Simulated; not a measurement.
# K2GeAsH3 at 3 levels of theory: results, times and hardware

K2GeAsH3 has 7 atoms, and is taken here as neutral and with spin multiplicity 1. A run at the CCSD(T)/def2-SVP level (127 basis functions) took 51 s, on 2 threads of an Intel Xeon at 2.5 GHz (Skylake/Cascade Lake). Every run below took under a minute.

Neighbour distances include: Ge–As 2.36 Å, K–As 3.32 Å, K–Ge 3.86 Å, K–K 3.82 Å. Single points, run with an electronic-structure code. Hardware for each run: 2 threads of an Intel Xeon at 2.5 GHz (Skylake/Cascade Lake).
- PBE0 (def2-TZVPD, 207 functions; also forces): 26 s; energy −5513.68737 hartree, HOMO–LUMO gap 3.61 eV, dipole 3.33 D
- MP2 (def2-TZVPP, 204 functions; 28 frozen orbitals): 24 s; energy −5510.51457 hartree, correlation energy −0.86861 hartree
- CCSD(T) (def2-SVP, 127 functions; 28 frozen orbitals): 51 s; energy −5509.57260 hartree, correlation energy −0.62292 hartree

No ratio to PBE0/def2-TZVPD is drawn for MP2/def2-TZVPP or CCSD(T)/def2-SVP, since the runs differ in settings.

The CCSD(T)/def2-SVP run was launched with `dft run input.yaml --threads 2 --pin off --max-ram 4350MiB --events-out events.jsonl --progress --plain --runs-dir runs`.

Times are wall-clock times, each measured once on a shared host, where other jobs can slow it. The times of the program are those of a development build of December 2026. Unless noted, its times include a search for a lower state from other starts. Results belong to these settings; their convergence is not shown here.
